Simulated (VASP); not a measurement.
# Timings for Te: PBE, r²SCAN and more

The system is a crystal of composition Te. A run at the r²SCAN level (2 atoms, 18×18×18 k mesh) needed 8.0 min in VASP, with 1 MPI rank on an Intel Xeon 6975P-C (Granite Rapids). Every run below took under ten minutes.

Starting cell: 2 atoms, space group I4_1/amd, edges of 4.781 Å, angles of 97.4°, 97.4° and 137.8°, 34.24 Å³ per atom. Relaxations of cell and atoms, run with VASP 6.6.1. Settings: no spin polarisation.

| Method | Basis | k mesh | Relaxed volume (Å³/atom) | Gap (eV) | Wall time | Hardware |
| --- | --- | --- | --- | --- | --- | --- |
| PBE | PAW (Te), 600 eV | 14×14×14 | 32.13 | none | 8.9 min | 1 MPI rank, Intel Xeon 6975P-C (Granite Rapids) |
| PBEsol | PAW (Te), 500 eV | 6×6×6 | 30.71 | none | 43 s | 1 MPI rank, Intel Xeon Platinum 8259CL (Cascade Lake) |

No cost ratio is given, since the runs differ in hardware and settings.

Another cell: 2 atoms, space group I4_1/amd, edges of 4.797 Å, angles of 96°, 96° and 142.1°, 32.04 Å³ per atom. Single point with forces and stress, computed with VASP 6.6.1. Settings: plane waves to 520 eV with PAW (Te); an 18×18×18 k mesh; no spin polarisation. r²SCAN took 8.0 min with 1 MPI rank on an Intel Xeon 6975P-C (Granite Rapids). Result: no gap, pressure 0.0 GPa.

The time of r²SCAN includes a first step with PBE, which took 71 s.

Each step of the r²SCAN run was launched with `mpirun -np 1 vasp_std > vasp.out`.

Each time is the wall time of a single run on a shared host, where other jobs can slow it. The results hold for the settings shown, and need not be converged.
